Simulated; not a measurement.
# The cost of calculations on CBr

CBr has 2 atoms, and is taken here with a charge of +1 and with spin multiplicity 1. A run at the CCSD(T)/def2-QZVPP level (146 basis functions) finished in 7.0 s, on 1 thread of an Arm Neoverse V2. Every run below took under a minute.

Neighbour distances: C–Br 1.82 Å. Single points, computed with an electronic-structure code. Settings: def2-QZVPP (146 functions). Hardware for each run: 1 thread of an Arm Neoverse V2.

| Method | Energy (hartree) | Correlation energy (hartree) | Wall time | Notes |
| --- | --- | --- | --- | --- |
| BLYP | −2611.86338 | – | 2.6 s | unrestricted |
| PBE | −2611.40089 | – | 2.2 s | unrestricted |
| B97M-V | −2611.36262 | – | 7.0 s | unrestricted |
| r²SCAN | −2611.78384 | – | 5.5 s | unrestricted |
| HF | −2609.86806 | – | 13 s | unrestricted |
| B3LYP | −2611.85323 | – | 3.8 s | unrestricted |
| PBE0 | −2611.47298 | – | 3.6 s | unrestricted |
| ωB97M-V | −2611.66769 | – | 8.5 s | unrestricted |
| B2PLYP | −2611.38428 | – | 12 s | 15 frozen orbitals; unrestricted |
| CCSD(T) | −2610.21268 | −0.34562 | 7.0 s | 15 frozen orbitals |

No ratio to PBE is drawn for the higher levels, because of different settings or searches for a lower state. ⟨S²⟩ of the unrestricted determinant reaches 0.20, against 0.00 for a pure spin state.

The CCSD(T) run was launched with `dft run in.yaml --threads 1 --pin off --events-out ev --progress --plain --max-ram 2393MiB`.

Each time is the wall time of a single run on a shared host, where other jobs can slow it. The times of the program are those of a development build of December 2026. Unless noted, its times include a search for a lower state from other starts. Results belong to these settings; their convergence is not shown here.
